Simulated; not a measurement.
# CH3Cl3: results and run times by method

CH3Cl3 (SMILES CCl.ClCl) has 7 atoms, and is taken here as neutral and with spin multiplicity 1. A run at the CCSD(T)/def2-TZVPPD level (241 basis functions) took 2.1 min, on 4 threads of an Arm Neoverse V1.

Neighbour distances: Cl–Cl 2.00 Å, C–Cl 1.78 Å, C–H 1.09 Å. No bond of normal length joins Cl2 and CH3Cl, which come within 3.05 Å. Single points, computed with an electronic-structure code. Each one ran with 4 threads of an Arm Neoverse V1.

| Method | Basis | Energy (hartree) | Correlation energy (hartree) | HOMO–LUMO gap (eV) | Wall time | Notes |
| --- | --- | --- | --- | --- | --- | --- |
| BLYP-D4 | def2-TZVPPD (241 functions) | −1420.51974 | – | – | 2.6 s |  |
| PBE-D4 | def2-TZVPPD (241 functions) | −1419.92468 | – | – | 2.2 s |  |
| B97M-V | def2-TZVPPD (241 functions) | −1420.17408 | – | – | 9.0 s |  |
| r²SCAN-D4 | def2-TZVPPD (241 functions) | −1420.41693 | – | – | 4.5 s |  |
| HF | STO-3G (35 functions) | −1402.83304 | – | – | 0.10 s |  |
| B3LYP-D4 | def2-TZVPPD (241 functions) | −1420.59333 | – | – | 3.9 s |  |
| HSE06-D4 | def2-TZVPPD (241 functions) | −1420.00959 | – | – | 3.3 s |  |
| PBE0-D4 | def2-TZVPPD (241 functions) | −1420.03532 | – | 5.66 | 3.7 s |  |
| B2PLYP | def2-TZVPPD (241 functions) | −1420.10693 | – | – | 6.0 s | 16 frozen orbitals |
| MP2 | def2-QZVPPD (399 functions) | −1418.99516 | −0.83154 | – | 24 s | 16 frozen orbitals |
| CCSD(T) | def2-TZVPPD (241 functions) | −1418.98570 | −0.86138 | – | 2.1 min | 16 frozen orbitals |

On like hardware and at like settings, PBE0-D4/def2-TZVPPD took about 1.7 times as long as PBE-D4/def2-TZVPPD, B2PLYP/def2-TZVPPD about 2.7 times and CCSD(T)/def2-TZVPPD about 56 times. No ratio to PBE-D4/def2-TZVPPD is drawn for MP2/def2-QZVPPD, since the runs differ in settings.

The CCSD(T)/def2-TZVPPD run was launched with `dft run in.yaml --threads 4 --pin off --events-out ev --progress --plain --max-ram 9574MiB`.

Times are wall-clock times, each measured once on a shared host, where other jobs can slow it. The program was a development build of December 2026, and later builds may differ in speed. Unless noted, its times include a search for a lower state from other starts. Results belong to these settings; their convergence is not shown here.
